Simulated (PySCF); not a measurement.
# Tl2S3 at 4 levels of theory: results, times and hardware

Tl2S3 has 5 atoms, and is taken here as neutral and with spin multiplicity 1. A run at the r²SCAN level (106 basis functions) needed 5.8 s in PySCF, on 2 threads of an Arm Neoverse V2, building on an earlier run.

Neighbour distances: Tl–S 2.28 to 2.47 Å. Single points with forces, run with PySCF 2.14.0. Settings: Tl def2-SVP with ECP60, S def2-SVP (106 functions); density fitting; started from an earlier run. Each run used 2 threads of an Arm Neoverse V2.

| Method | Energy (hartree) | HOMO–LUMO gap (eV) | Dipole (D) | Wall time |
| --- | --- | --- | --- | --- |
| BLYP | −1539.24087 | 1.66 | 2.45 | 4.7 s |
| M06-L | −1539.51023 | 1.97 | 3.02 | 6.2 s |
| r²SCAN | −1539.36667 | 2.00 | 2.83 | 5.8 s |
| HF | −1535.26567 | 9.19 | 3.65 | 3.3 s |

No ratio to BLYP is drawn for M06-L or r²SCAN, because of a start from an earlier run.

The r²SCAN run was launched with `OMP_NUM_THREADS=2 python run.py`.

Each time is the wall time of a single run on a host shared with other jobs, which makes it rough. Results belong to these settings; their convergence is not shown here.
